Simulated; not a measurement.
# The cost of calculations on C3H9N6Ti

C3H9N6Ti has 19 atoms, and is taken here as neutral and with spin multiplicity 2. A run at the MP2/def2-SVP level (202 basis functions) needed 10 s, on 4 threads of an Arm Neoverse V2, building on an earlier run. Every run below took under five minutes.

Neighbour distances include: Ti–N 2.08 to 2.15 Å, Ti–C 2.48 to 2.54 Å, C–N 1.32 to 1.33 Å, N–H 1.01 to 1.02 Å. Single points, computed with an electronic-structure code. Settings: unrestricted; no search from other starts. Each run used 4 threads of an Arm Neoverse V2.

| Method | Basis | Energy (hartree) | Correlation energy (hartree) | Dipole (D) | Wall time | Notes |
| --- | --- | --- | --- | --- | --- | --- |
| PBE-D4 | def2-TZVP (378 functions) | −1297.28917 | – | – | 14 s | started from an earlier run |
| B97M-V | def2-TZVP (378 functions) | −1297.75699 | – | – | 62 s | started from an earlier run |
| r²SCAN-D4 | def2-TZVP (378 functions) | −1297.75613 | – | 1.23 | 28 s | started from an earlier run; also forces |
| HF | 6-31G (126 functions) | −1293.83586 | – | – | 4.2 s |  |
| B3LYP-D4 | 6-31G (126 functions) | −1297.66979 | – | – | 9.0 s |  |
| PBE0-D4 | def2-TZVP (378 functions) | −1297.31560 | – | – | 1.8 min | started from an earlier run |
| r²SCANh-D4 | def2-TZVP (378 functions) | −1297.71636 | – | – | 2.1 min | started from an earlier run |
| MP2 | def2-SVP (202 functions) | −1295.29023 | −1.63369 | – | 10 s | 14 frozen orbitals; started from an earlier run |

At the same numerical settings on the same kind of machine, B3LYP-D4/6-31G took about 2.2 times as long as HF/6-31G. No ratio to HF/6-31G is drawn for PBE0-D4/def2-TZVP, r²SCANh-D4/def2-TZVP or MP2/def2-SVP, since the runs differ in settings.

The MP2/def2-SVP run was launched with `dft run in.yaml --threads 4 --pin off --events-out ev --progress --plain --max-ram 6963MiB`.

Each time is the wall time of a single run on a shared host, where other jobs can slow it. The times of the program are those of a development build of December 2026. The results hold for the settings shown, and need not be converged.
